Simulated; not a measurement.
# Timings for GaAlSiH5: HF and r²SCAN

GaAlSiH5 has 8 atoms, and is taken here with a charge of −1 and with spin multiplicity 1. A run at the r²SCAN-D4/def2-SVPD level (126 basis functions) needed 1.8 s, on 2 threads of an Intel Xeon Platinum 8375C (Ice Lake).

Neighbour distances include: Ga–Si 2.59 Å, Ga–Al 2.70 Å, Al–Si 2.46 Å, Si–H 1.53 Å. No bond of normal length joins GaAlSiH4 and H, which come within 2.29 Å. Single points, computed with an electronic-structure code. Hardware for each run: 2 threads of an Intel Xeon Platinum 8375C (Ice Lake).
- r²SCAN-D4 (def2-SVPD, 126 functions; no search from other starts): 1.8 s; energy −2459.22633 hartree, HOMO–LUMO gap 0.96 eV
- HF (STO-3G, 41 functions): 0.87 s; energy −2427.95673 hartree

No cost ratio is given, since the runs differ in settings.

The r²SCAN-D4/def2-SVPD run was launched with `dft run input.yaml --threads 2 --pin off --max-ram 4350MiB --events-out events.jsonl --progress --plain --runs-dir runs`.

Times are wall-clock times, each measured once on a shared host, where other jobs can slow it. The program was a development build of December 2026, and later builds may differ in speed. Unless noted, its times include a search for a lower state from other starts. The results hold for the settings shown, and need not be converged.
